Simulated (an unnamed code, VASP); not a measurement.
# The cost of calculations on LaFe2Si2

The system is a crystal of composition LaFe2Si2. A run at the r²SCAN level (5 atoms, 7×7×7 k mesh) took 12 min in VASP, with 1 MPI rank on an AMD EPYC 7R43 (Zen 3).

Starting cell: 5 atoms, space group I4/mmm, edges of 5.732 Å, angles of 138.7°, 138.7° and 59.8°, 16.22 Å³ per atom. Relaxation of cell and atoms, run with the unnamed code. Settings: plane waves to 420 eV with PAW; a 6×6×6 k mesh; no spin polarisation; PBE. Result: relaxed volume 16.31 Å³/atom, no gap.

Another cell: 5 atoms, space group I4/mmm, edges of 4.105, 4.105 and 5.884 Å, angles of 69.6°, 69.6° and 90°, 17.25 Å³ per atom. Single point with forces and stress, computed with VASP 6.6.1. Settings: plane waves to 520 eV with PAW (Fe, La, Si); a 7×7×7 k mesh; no spin polarisation. r²SCAN took 12 min with 1 MPI rank on an AMD EPYC 7R43 (Zen 3). Result: no gap, pressure −10.1 GPa, largest force 1.469 eV/Å.

The forces show that the atoms are well away from equilibrium. The time of r²SCAN includes a first step with PBE, which took 1.7 min.

Each step of the r²SCAN run was launched with `mpirun -np 1 vasp_std > vasp.out`.

Times are wall-clock times, each measured once on a shared host, where other jobs can slow it. The unnamed code was a development build of December 2026. Results belong to these settings; their convergence is not shown here.
